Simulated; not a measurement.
CH2NS at 6 levels of theory: results, times and hardware

CH2NS (SMILES N=C[S]) has 5 atoms, and is taken here as neutral and with spin multiplicity 2. A run at the CCSD(T)/def2-TZVPP level (132 basis functions) finished in 98 s, on 2 threads of an Intel Xeon at 2.5 GHz.

Neighbour distances: C–S 1.73 Å, C–N 1.26 Å, N–H 1.02 Å, C–H 1.10 Å. Single points, run with an electronic-structure code. Settings: def2-TZVPP (132 functions); unrestricted. Hardware for each run: 2 threads of an Intel Xeon at 2.5 GHz.

Method     Energy (hartree)  Correlation energy (hartree)  Wall time  Notes
PBE-D4     −491.95664        –                             20 s
r²SCAN-D4  −492.15656        –                             25 s
B3LYP-D4   −492.26092        –                             17 s
PBE0-D4    −491.98823        –                             20 s
ωB97M-V    −492.17675        –                             46 s
CCSD(T)    −491.56491        −0.55095                      98 s       7 frozen orbitals

No ratio to PBE-D4 is drawn for the higher levels, because of different settings or searches for a lower state. ⟨S²⟩ of the unrestricted determinant reaches 0.95, against 0.75 for a pure spin state.

The CCSD(T) run was launched with:
    dft run in.yaml --threads 2 --pin off --events-out ev --progress --plain --max-ram 4352MiB

Each time is the wall time of a single run on a host shared with other jobs, which makes it rough. The program was a development build of December 2026, and later builds may differ in speed. Unless noted, its times include a search for a lower state from other starts. Results belong to these settings; their convergence is not shown here.
